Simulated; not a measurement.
# What PBE and B3LYP cost for TaH3O2ClF3

TaH3O2ClF3 has 10 atoms, and is taken here as neutral and with spin multiplicity 1. A geometry optimisation at the B3LYP-D4/def2-SVP level (135 basis functions) needed 75 s, on 4 threads of an Arm Neoverse V1. Every run below took under five minutes.

Neighbour distances at the start: Ta–F 1.87 to 1.89 Å, Ta–O 1.89 to 1.98 Å, Cl–H 1.34 Å, O–H 0.96 to 0.97 Å. No bond of normal length joins TaH2O2F3 and HCl, which come within 2.21 Å. Geometry optimisation, computed with an electronic-structure code. Settings: def2-SVP (135 functions); core potential. B3LYP-D4 took 75 s on 4 threads of an Arm Neoverse V1. Result: energy −968.87333 hartree, dipole 5.06 D.

Neighbour distances at the start: Ta–F 1.89 to 1.92 Å, Ta–O 1.89 to 1.90 Å, Cl–H 1.34 Å, O–H 0.97 to 0.98 Å. No bond of normal length joins TaH2O2F3 and HCl, which come within 2.12 Å. Geometry optimisation, run with an electronic-structure code. Settings: def2-SVP (135 functions); core potential. PBE-D4 took 30 s on 4 threads of an Arm Neoverse V2. Result: energy −968.25555 hartree, dipole 1.77 D.

The B3LYP-D4 run was launched with `dft run input.yaml --threads 4 --pin off --max-ram 5120MiB --backend cpu --events-out ev --progress --plain --runs-dir out`.

Times are wall-clock times, each measured once on a host shared with other jobs, which makes it rough. The program was a development build of December 2026, and later builds may differ in speed. Unless noted, its times include a search for a lower state from other starts. The results hold for the settings shown, and need not be converged.
